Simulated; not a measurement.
C3H7BrOSi at 2 levels of theory: results, times and hardware

C3H7BrOSi (SMILES C[SiH](Br)CC=O) has 13 atoms, and is taken here as neutral and with spin multiplicity 3, which need not be its ground state. A run at the PBE0/def2-SVPD level (204 basis functions) finished in 13 s, on 2 threads of an Intel Xeon Platinum 8375C (Ice Lake).

Neighbour distances include: Si–Br 2.24 Å, Si–C 1.86 to 1.90 Å, C–O 1.21 Å, C–C 1.50 Å. Single point, computed with an electronic-structure code. Settings: def2-SVPD (204 functions); unrestricted. PBE0 took 13 s on 2 threads of an Intel Xeon Platinum 8375C (Ice Lake). Result: energy −3056.16070 hartree.

Another geometry was used too. Neighbour distances include: Si–Br 2.23 Å, Si–C 1.89 to 1.92 Å, C–O 1.20 Å, C–C 1.48 Å. Single point, computed with an electronic-structure code. Settings: def2-SVP (141 functions); unrestricted; no search from other starts. r²SCAN-D4 took 6.6 s on 2 threads of an Intel Xeon Platinum 8375C (Ice Lake). Result: energy −3056.64297 hartree.

The PBE0/def2-SVPD run was launched with:
    dft run input.yaml --threads 2 --pin off --max-ram 5220MiB --events-out events.jsonl --progress --plain --runs-dir runs

Each time is the wall time of a single run on a shared host, where other jobs can slow it. The times of the program are those of a development build of December 2026. Unless noted, its times include a search for a lower state from other starts. Results belong to these settings; their convergence is not shown here.
